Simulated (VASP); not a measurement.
# Timings for PdC: PBE and r²SCAN

The system is a crystal of composition PdC. A run at the r²SCAN level (2 atoms, 12×12×12 k mesh) needed 34 s in VASP, with 1 MPI rank on an Intel Xeon 6975P-C (Granite Rapids).

Starting cell: 2 atoms, space group Pm-3m, edges of 2.772 Å, angles of 90°, 10.65 Å³ per atom. Relaxation of cell and atoms, run with VASP 6.6.1. Settings: plane waves to 600 eV with PAW (C, Pd); a 20×20×20 k mesh; no spin polarisation. PBE took 3.6 min with 1 MPI rank on an AMD EPYC (Zen 5). Result: relaxed volume 10.63 Å³/atom, no gap.

Another cell: 2 atoms, space group Pm-3m, edges of 2.848 Å, angles of 90°, 11.54 Å³ per atom. Single point with fields on a grid, run with VASP 6.6.1. Settings: plane waves to 520 eV with PAW (C, Pd); a 12×12×12 k mesh; no spin polarisation. r²SCAN took 34 s with 1 MPI rank on an Intel Xeon 6975P-C (Granite Rapids). Result: no gap, pressure −15.7 GPa.

The time of r²SCAN includes a first step with PBE, which took 8.7 s.

Each step of the r²SCAN run was launched with `mpirun -np 1 vasp_std > vasp.out`.

Each time is the wall time of a single run on a shared host, where other jobs can slow it. The results hold for the settings shown, and need not be converged.
